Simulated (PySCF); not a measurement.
# What PW91 and PBE0 cost for C3H13NSi2

C3H13NSi2 (SMILES CCCN[SiH2][SiH3]) has 19 atoms, and is taken here as neutral and with spin multiplicity 1. An NMR calculation at the PBE0/pcSseg-1 level (181 basis functions) needed 26 s in PySCF, on 1 thread of an Arm Neoverse V1. Every run below took under a minute.

Neighbour distances include: Si–Si 2.30 Å, Si–N 1.72 Å, C–N 1.44 Å, C–C 1.52 to 1.53 Å. NMR calculations with field gradients, computed with PySCF 2.14.0 (with in-house routines). Settings: density fitting. Each run used 1 thread of an Arm Neoverse V1.
- PW91 (pcSseg-1, 181 functions; also a triplet excitation): 39 s; mean C shielding 146.1 ppm, mean H shielding 29.18 ppm, HOMO–LUMO gap 4.38 eV
- B3LYP (STO-3G, 51 functions): 7.3 s; mean C shielding 202.5 ppm, mean H shielding 32.20 ppm, HOMO–LUMO gap 8.88 eV
- PBE0 (pcSseg-1, 181 functions): 26 s; mean C shielding 153.5 ppm, mean H shielding 29.32 ppm, HOMO–LUMO gap 6.53 eV

No ratio to PW91/pcSseg-1 is drawn for B3LYP/STO-3G or PBE0/pcSseg-1, since the runs differ in settings.

Times are wall-clock times, each measured once on a shared host, where other jobs can slow it. The results hold for the settings shown, and need not be converged.
